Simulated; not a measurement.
# What HF and r²SCAN cost for LiBSi2H3Br

LiBSi2H3Br has 8 atoms, and is taken here as neutral and with spin multiplicity 1. A run at the r²SCAN-D4/def2-SVP level (106 basis functions) took 2.4 s, on 2 threads of an Arm Neoverse V2. Every run below took under ten seconds.

Neighbour distances include: Li–Br 2.29 Å, Si–Si 2.23 Å, B–Si 1.88 Å, Li–Si 2.91 Å. Single points, computed with an electronic-structure code. Each one ran with 2 threads of an Arm Neoverse V2.
- r²SCAN-D4 (def2-SVP, 106 functions; no search from other starts): 2.4 s; energy −3186.68128 hartree
- HF (STO-3G, 49 functions): 0.32 s; energy −3149.26975 hartree

No ratio is drawn from the two times, since the runs differ in settings.

The r²SCAN-D4/def2-SVP run was launched with `dft run input.yaml --threads 2 --pin off --max-ram 4350MiB --events-out events.jsonl --progress --plain --runs-dir runs`.

Times are wall-clock times, each measured once on a shared host, where other jobs can slow it. The times of the program are those of a development build of December 2026. Unless noted, its times include a search for a lower state from other starts. Results belong to these settings; their convergence is not shown here.
